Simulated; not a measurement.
# The cost of calculations on C6H6FS

C6H6FS (SMILES FCc1cccc[s+]1) has 14 atoms, and is taken here with a charge of +1 and with spin multiplicity 1. A run at the CCSD(T)/def2-SVP level (146 basis functions) needed 35 s, on 4 threads of an Arm Neoverse V1. Every run below took under a minute.

Neighbour distances: C–S 1.70 to 1.71 Å, C–F 1.36 Å, C–C 1.38 to 1.51 Å, C–H 1.09 to 1.11 Å. Single points, computed with an electronic-structure code. Each one ran with 4 threads of an Arm Neoverse V1.
- MP2 (def2-TZVPP, 343 functions; 12 frozen orbitals): 11 s; energy −728.90026 hartree, correlation energy −1.35472 hartree
- CCSD(T) (def2-SVP, 146 functions; 12 frozen orbitals): 35 s; energy −728.20885 hartree, correlation energy −1.18531 hartree

No cost ratio is given, since the runs differ in settings.

Another geometry was used too. Neighbour distances: C–S 1.69 to 1.71 Å, C–F 1.36 Å, C–C 1.37 to 1.50 Å, C–H 1.08 to 1.10 Å. Single point, computed with an electronic-structure code. Settings: def2-SVP (146 functions); no search from other starts. r²SCAN-D4 took 2.2 s on 4 threads of an Arm Neoverse V1. Result: energy −729.42290 hartree.

The CCSD(T)/def2-SVP run was launched with `dft run input.yaml --threads 4 --pin off --max-ram 7830MiB --events-out events.jsonl --progress --plain --runs-dir runs`.

Each time is the wall time of a single run on a shared host, where other jobs can slow it. The times of the program are those of a development build of December 2026. Unless noted, its times include a search for a lower state from other starts. Results belong to these settings; their convergence is not shown here.
